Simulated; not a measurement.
# Li16Nb15WO48 at 3 levels of theory: results, times and hardware

The system is a supercell of composition Li16Nb15WO48 with a charge of −1 per cell. A run at the HSE06 level (80 atoms, 1×1×1 k mesh) needed 59 s, on one NVIDIA H100 GPU and 4 threads of an AMD EPYC 7R13 (Zen 3), building on an earlier run. Every run below took under a minute.

Cell: 80 atoms, edges of 11.101 Å, angles of 55.7°, 10.90 Å³ per atom. Single points with forces, computed with an electronic-structure code. Settings: a 1×1×1 k mesh; spin-polarised; total moment held. Each one ran with one NVIDIA H100 GPU and 4 threads of an AMD EPYC 7R13 (Zen 3).

| Method | Basis | Gap (eV) | Largest force (eV/Å) | Net moment (μB) | Wall time | Notes |
| --- | --- | --- | --- | --- | --- | --- |
| PBE | PAW (an earlier set), 420 eV | 0.28 | 0.020 | 2.00 | 3.4 s | started from an earlier run |
| r²SCAN | PAW (an earlier set), 500 eV | 0.46 | 0.221 | 2.00 | 12 s |  |
| HSE06 | PAW (an earlier set), 420 eV | 0.85 | 0.601 | 2.00 | 59 s | started from an earlier run; also populations, field gradients and analysis of states |

No ratio to PBE is drawn for r²SCAN or HSE06, since the runs differ in settings. From PBE to HSE06 the gap goes from 0.28 to 0.85 eV. At one k point in this cell, the results of HSE06 may be off.

Times are wall-clock times, each measured once on a shared host, where other jobs can slow it. Other jobs may have used the GPU too. The program was a development build of December 2026, and later builds may differ in speed. With spin, its times can include a search for a lower state. Gaps lie between the cell's highest filled and lowest empty level on the k mesh. The 1×1×1 mesh is coarse, and a denser one would cost more. Results belong to these settings; their convergence is not shown here.
